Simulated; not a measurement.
# What PBE and G₀W₀@PBE cost for TlBr

The system is a crystal of composition TlBr. A run at the G₀W₀@PBE level (4 atoms, 4×4×4 k mesh) needed 1.7 min, on one NVIDIA H100 GPU and 2 threads of an AMD EPYC 7R13 (Zen 3). Every run below took under ten minutes.

Cell: 4 atoms, space group Cmcm, edges of 6.485, 6.485 and 4.951 Å, angles of 90°, 90° and 141.1°, 32.67 Å³ per atom. Single points, run with an electronic-structure code. Settings: no spin polarisation.

| Method | Basis | k mesh | Gap (eV) | Pressure (GPa) | Largest force (eV/Å) | Wall time | Hardware | Notes |
| --- | --- | --- | --- | --- | --- | --- | --- | --- |
| PBE | PAW, 420 eV | 6×6×6 | 2.24 | 1.8 | 0.034 | 6.1 s | 2 threads, AMD EPYC 7R13 (Zen 3) | also forces, stress and bands on a path |
| r²SCAN | PAW, 500 eV | 4×4×4 | 2.68 | 0.9 | 0.004 | 4.8 s | 4 threads, AMD EPYC (Zen 3) | also forces and stress |
| HSE06 | PAW, 420 eV | 4×4×4 | 2.98 | 1.5 | 0.043 | 47 s | 1 × NVIDIA H100 + 2 threads, AMD EPYC 7R13 (Zen 3) | also forces, stress and bands on a path |
| PBE0 | PAW, 420 eV | 4×4×4 | 3.62 | 1.5 | 0.040 | 31 s | 1 × NVIDIA H100 + 2 threads, AMD EPYC 7R13 (Zen 3) | also forces, stress and bands on a path |
| G₀W₀@HSE06 | PAW, 420 eV | 4×4×4 | 3.84 | – | – | 4.8 min | 1 × NVIDIA H100 + 2 threads, AMD EPYC 7R13 (Zen 3) | 968 empty bands; screening to 220 eV; contour deformation |
| G₀W₀@PBE | PAW, 420 eV | 4×4×4 | 3.45 | – | – | 1.7 min | 1 × NVIDIA H100 + 2 threads, AMD EPYC 7R13 (Zen 3) | 968 empty bands; screening to 220 eV; contour deformation |
| G₀W₀@PBE0 | PAW, 420 eV | 4×4×4 | 4.03 | – | – | 5.9 min | 1 × NVIDIA H100 + 2 threads, AMD EPYC 7R13 (Zen 3) | 968 empty bands; screening to 220 eV; contour deformation |

No ratio to PBE is drawn for the higher levels, since the runs differ in hardware and settings. The 3.84 eV of G₀W₀@HSE06 is a quasiparticle gap; its starting point has 2.98 eV.

Starting cell: 4 atoms, space group Cmcm, edges of 6.569, 6.569 and 4.982 Å, angles of 90°, 90° and 141.1°, 33.72 Å³ per atom. Relaxations of cell and atoms, run with an electronic-structure code. Settings: a 6×6×6 k mesh; no spin polarisation. Each run used 2 threads of an Arm Neoverse N1.

| Method | Basis | Relaxed volume (Å³/atom) | Gap (eV) | Wall time |
| --- | --- | --- | --- | --- |
| PBE-D4 | PAW, 420 eV | 34.73 | 2.23 | 78 s |
| r²SCAN+rVV10 | PAW, 500 eV | 32.67 | 2.60 | 2.2 min |

No ratio is drawn from the two times, since the runs differ in settings.

The r²SCAN+rVV10 run was launched with `dft run input.yaml --threads 2 --pin off --max-ram 2211MiB --backend cpu --events-out ev --progress --plain --runs-dir out`.

Each time is the wall time of a single run on a shared host, where other jobs can slow it. Other jobs may have used the GPU too. The times of the program are those of a development build of December 2026. Gaps are read on the k mesh, which can miss the band edges. Results belong to these settings; their convergence is not shown here.
